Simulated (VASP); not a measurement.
CmP: results and run times by method

The system is a crystal of composition CmP. A run at the r²SCAN level (2 atoms, 10×10×10 k mesh) took 9.4 min in VASP, with 1 MPI rank on an Intel Xeon.

Cell: 2 atoms, space group Fm-3m, edges of 4.068 Å, angles of 60°, 23.81 Å³ per atom. Single points, run with VASP 6.6.1. Settings: a 10×10×10 k mesh.

Method  Basis                Gap (eV)  Pressure (GPa)  Net moment (μB)  Wall time  Hardware                      Notes
PBE     PAW (Cm, P), 500 eV  none      −12.0           –                62 s       1 MPI rank, AMD EPYC (Zen 5)  no spin polarisation
r²SCAN  PAW (Cm, P), 800 eV  none      0.3             6.98             9.4 min    1 MPI rank, Intel Xeon        spin-polarised; also populations

No cost ratio is given, since the runs differ in hardware and settings. The time of r²SCAN includes a first step with PBE, which took 3.4 min.

Each step of the r²SCAN run was launched with:
    mpirun -np 1 vasp_std > vasp.out

Each time is the wall time of a single run on a shared host, where other jobs can slow it. Some runs may not have reached the lowest state. Results belong to these settings; their convergence is not shown here.
